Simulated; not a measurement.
# What PBE and CCSD(T) cost for C2H4BO

C2H4BO has 8 atoms, and is taken here with a charge of +1 and with spin multiplicity 1. A run at the CCSD(T)/def2-TZVPP level (180 basis functions) needed 31 s, on 2 threads of an Intel Xeon Platinum 8259CL (Cascade Lake).

Neighbour distances include: C–O 1.42 Å, B–O 1.51 Å, C–C 1.40 Å, B–C 1.73 to 1.96 Å. Single points, computed with an electronic-structure code. Settings: def2-TZVPP (180 functions). Each run used 2 threads of an Intel Xeon Platinum 8259CL (Cascade Lake).

| Method | Energy (hartree) | Correlation energy (hartree) | HOMO–LUMO gap (eV) | Wall time | Notes |
| --- | --- | --- | --- | --- | --- |
| PBE-D4 | −178.09706 | – | – | 1.9 s |  |
| r²SCAN-D4 | −178.21164 | – | – | 3.0 s |  |
| B3LYP-D4 | −178.32115 | – | – | 2.3 s |  |
| PBE0-D4 | −178.10058 | – | 3.94 | 2.2 s |  |
| ωB97M-V | −178.23829 | – | – | 6.5 s |  |
| CCSD(T) | −177.94688 | −0.71298 | – | 31 s | 4 frozen orbitals |

With matching settings and hardware, r²SCAN-D4 took about 1.6 times as long as PBE-D4, ωB97M-V about 3.5 times and CCSD(T) about 16 times.

The CCSD(T) run was launched with `dft run in.yaml --threads 2 --pin off --events-out ev --progress --plain --max-ram 4352MiB`.

Times are wall-clock times, each measured once on a shared host, where other jobs can slow it. The program was a development build of December 2026, and later builds may differ in speed. Unless noted, its times include a search for a lower state from other starts. Results belong to these settings; their convergence is not shown here.
